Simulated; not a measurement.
# CH4AlB at 2 levels of theory: results, times and hardware

CH4AlB has 7 atoms, and is taken here as neutral and with spin multiplicity 1. A run at the r²SCAN-D4/def2-SVP level (66 basis functions) needed 2.0 s, on 1 thread of an Intel Xeon at 2.5 GHz (Skylake/Cascade Lake). Every run below took under ten seconds.

Neighbour distances: Al–C 1.84 Å, B–C 1.37 Å, Al–H 1.59 Å, B–H 1.15 Å. No bond of normal length joins CH2AlB, H and H, which come within 0.83 Å. Single points, computed with an electronic-structure code. Hardware for each run: 1 thread of an Intel Xeon at 2.5 GHz (Skylake/Cascade Lake).

| Method | Basis | Energy (hartree) | Wall time | Notes |
| --- | --- | --- | --- | --- |
| r²SCAN-D4 | def2-SVP (66 functions) | −307.42358 | 2.0 s | no search from other starts |
| HF | STO-3G (23 functions) | −302.84209 | 0.18 s |  |

No cost ratio is given, since the runs differ in settings.

The r²SCAN-D4/def2-SVP run was launched with `dft run input.yaml --threads 1 --pin off --max-ram 2610MiB --events-out events.jsonl --progress --plain --runs-dir runs`.

Each time is the wall time of a single run on a host shared with other jobs, which makes it rough. The program was a development build of December 2026, and later builds may differ in speed. Unless noted, its times include a search for a lower state from other starts. The results hold for the settings shown, and need not be converged.
